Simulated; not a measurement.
# What PBEsol and r²SCAN cost for TiNi2

The system is a crystal of composition TiNi2. A relaxation of cell and atoms at the r²SCAN level (6 atoms, 10×10×10 k mesh) finished in 14 min, on 1 thread of an Intel Xeon at 2.5 GHz (Skylake/Cascade Lake).

Starting cell: 6 atoms, space group Fd-3m, edges of 4.698 Å, angles of 60°, 12.22 Å³ per atom. Relaxation of cell and atoms, run with an electronic-structure code. Further output: populations. Settings: plane waves to 500 eV with PAW; a 10×10×10 k mesh; spin-polarised. r²SCAN took 14 min on 1 thread of an Intel Xeon at 2.5 GHz (Skylake/Cascade Lake). Result: relaxed volume 12.24 Å³/atom, no gap, net moment 0.26 μB.

Starting cell: 6 atoms, space group Fd-3m, edges of 4.678 Å, angles of 60°, 12.07 Å³ per atom. Relaxation of cell and atoms, run with an electronic-structure code. Settings: plane waves to 420 eV with PAW; a 10×10×10 k mesh; no spin polarisation. PBEsol took 30 s on 1 thread of an Intel Xeon Platinum 8488C (Sapphire Rapids). Result: relaxed volume 12.08 Å³/atom, no gap.

The r²SCAN run was launched with `dft run input.yaml --threads 1 --pin off --max-ram 2560MiB --backend cpu --events-out ev --progress --plain --runs-dir out`.

Times are wall-clock times, each measured once on a host shared with other jobs, which makes it rough. The program was a development build of December 2026, and later builds may differ in speed. With spin, its times can include a search for a lower state. Some runs may not have reached the lowest state. Results belong to these settings; their convergence is not shown here.
